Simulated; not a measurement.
# The cost of calculations on CH4BrIn

CH4BrIn (SMILES [CH3][InH][Br]) has 7 atoms, and is taken here as neutral and with spin multiplicity 3, which need not be its ground state. A run at the CCSD(T)/def2-SVP level (92 basis functions) finished in 4.3 min, on 1 thread of an Arm Neoverse V2.

Neighbour distances: In–Br 2.50 Å, In–C 2.13 Å, In–H 1.71 Å, C–H 1.09 Å. Single points, computed with an electronic-structure code. Settings: def2-SVP (92 functions); unrestricted; core potential. Hardware for each run: 1 thread of an Arm Neoverse V2.

| Method | Energy (hartree) | Correlation energy (hartree) | Wall time | Notes |
| --- | --- | --- | --- | --- |
| BLYP | −2804.28219 | – | 25 s |  |
| PBE | −2803.88859 | – | 27 s |  |
| r²SCAN | −2804.37142 | – | 59 s |  |
| HF | −2801.33826 | – | 35 s |  |
| B3LYP | −2804.42591 | – | 39 s |  |
| PBE0 | −2803.97863 | – | 35 s |  |
| ωB97X | −2804.36222 | – | 2.9 min |  |
| B2PLYP | −2803.59186 | – | 55 s | 14 frozen orbitals |
| MP2 | −2801.78693 | −0.44867 | 34 s | 14 frozen orbitals |
| CCSD(T) | −2801.84564 | −0.50739 | 4.3 min | 14 frozen orbitals |

No ratio to PBE is drawn for the higher levels, because of different settings or searches for a lower state. MP2 gives 88 % of the correlation energy of CCSD(T). The T1 diagnostic reaches 0.057, so coupled cluster is less dependable here than usual.

The CCSD(T) run was launched with `dft run in.yaml --threads 1 --pin off --max-ram 2610MiB --events-out events.jsonl --progress --plain --runs-dir runs`.

Each time is the wall time of a single run on a host shared with other jobs, which makes it rough. The program was a development build of December 2026, and later builds may differ in speed. Unless noted, its times include a search for a lower state from other starts. Results belong to these settings; their convergence is not shown here.
